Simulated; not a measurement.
# What B3LYP5 and MP2 cost for CH9GeNSi

CH9GeNSi has 13 atoms, and is taken here with a charge of +1 and with spin multiplicity 2. A run at the MP2/aug-cc-pVTZ level (408 basis functions) needed 1.8 min, on 4 threads of an Arm Neoverse V2.

Neighbour distances include: Ge–N 1.84 Å, Si–N 1.72 Å, Si–C 1.87 Å, Ge–H 1.53 to 1.54 Å. Single points, run with an electronic-structure code. Each one ran with 4 threads of an Arm Neoverse V2.
- B3LYP5 (def2-mTZVP, 123 functions; unrestricted; also forces): 9.0 s; energy −2464.30209 hartree
- CAM-B3LYP-D3(BJ)-ATM (cc-pVTZ-DK, 263 functions; restricted open-shell): 9.5 s; energy −2487.07869 hartree
- MP2 (aug-cc-pVTZ, 408 functions; 16 frozen orbitals; restricted open-shell; also forces): 1.8 min; energy −2462.38529 hartree, correlation energy −0.69897 hartree

No ratio to B3LYP5/def2-mTZVP is drawn for MP2/aug-cc-pVTZ, since the runs differ in settings.

The MP2/aug-cc-pVTZ run was launched with `dft run in.yaml --threads 4 --pin off --events-out ev --progress --plain --max-ram 10444MiB`.

Each time is the wall time of a single run on a shared host, where other jobs can slow it. The program was a development build of December 2026, and later builds may differ in speed. Unless noted, its times include a search for a lower state from other starts. Results belong to these settings; their convergence is not shown here.
